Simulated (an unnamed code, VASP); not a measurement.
# How long does HSE06 take for Si16O31?

The system is a supercell of composition Si16O31 with a charge of +2 per cell. A run at the HSE06 level (47 atoms, 1×1×1 shifted k mesh) finished in 8.2 s in the unnamed code, on one NVIDIA H100 GPU and 4 threads of an AMD EPYC 7R13 (Zen 3).

Cell: 47 atoms, edges of 8.389, 8.389 and 5.357 Å, angles of 90°, 8.02 Å³ per atom. Single point with forces, populations and analysis of states, run with the unnamed code. Settings: plane waves to 420 eV with PAW; a 1×1×1 shifted k mesh; no spin polarisation; symmetry off. HSE06 took 8.2 s on one NVIDIA H100 GPU and 4 threads of an AMD EPYC 7R13 (Zen 3). Result: gap 7.04 eV, largest force 0.363 eV/Å.

Another structure of this composition: 47 atoms, edges of 10.098 Å, angles of 119.6°, 119.6° and 90.7°, 15.59 Å³ per atom. Single point with forces and stress, computed with VASP 6.6.1. Settings: plane waves to 520 eV with PAW (O, Si); a 1×1×1 k mesh; no spin polarisation; PBE with 1 MPI rank on an Intel Xeon Platinum 8259CL (Cascade Lake). Result: largest force 0.064 eV/Å.

The HSE06 run was launched with `dft run in.yaml --threads 4 --pin off --max-ram 38950MiB --runs-dir r --events-out ev --progress --plain --backend cuda --devices 0, --max-vram 37GiB`.

Each time is the wall time of a single run on a shared host, where other jobs can slow it. Other jobs may have used the GPU too. The unnamed code was a development build of December 2026, and later builds may differ in speed. Gaps lie between the cell's highest filled and lowest empty level on the k mesh. The 1×1×1 mesh is coarse, and a denser one would cost more. Results belong to these settings; their convergence is not shown here.
